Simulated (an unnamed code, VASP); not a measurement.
# The cost of calculations on HfSiO4

The system is a crystal of composition HfSiO4. A relaxation of cell and atoms at the r²SCAN+rVV10 level (6 atoms, 8×8×6 k mesh) needed 38 min in VASP, with 1 MPI rank on an AMD EPYC (Zen 3).

Starting cell: 6 atoms, space group P4/mmm, edges of 3.400, 3.400 and 4.874 Å, angles of 90°, 9.39 Å³ per atom. Relaxation of cell and atoms, run with VASP 6.6.1. Settings: plane waves to 660 eV with PAW (Hf_pv, O, Si); an 8×8×6 k mesh; no spin polarisation. r²SCAN+rVV10 took 38 min with 1 MPI rank on an AMD EPYC (Zen 3). Result: relaxed volume 9.27 Å³/atom, gap 0.52 eV.

The time of r²SCAN+rVV10 includes a first relaxation with PBE, which took 8.5 min.

Starting cell: 12 atoms, space group P1, edges of 3.179, 6.385 and 6.036 Å, angles of 90°, 89.9° and 89.7°, 10.21 Å³ per atom. Relaxation of cell and atoms, run with the unnamed code. Further output: fields on a grid. Settings: plane waves to 420 eV with PAW; a 6×4×4 k mesh; no spin polarisation; PBEsol. Result: relaxed volume 9.78 Å³/atom, gap 3.80 eV.

Each step of the r²SCAN+rVV10 run was launched with `mpirun -np 1 vasp_std > vasp.out`.

Times are wall-clock times, each measured once on a shared host, where other jobs can slow it. Gaps are read on the k mesh, which can miss the band edges. The results hold for the settings shown, and need not be converged.
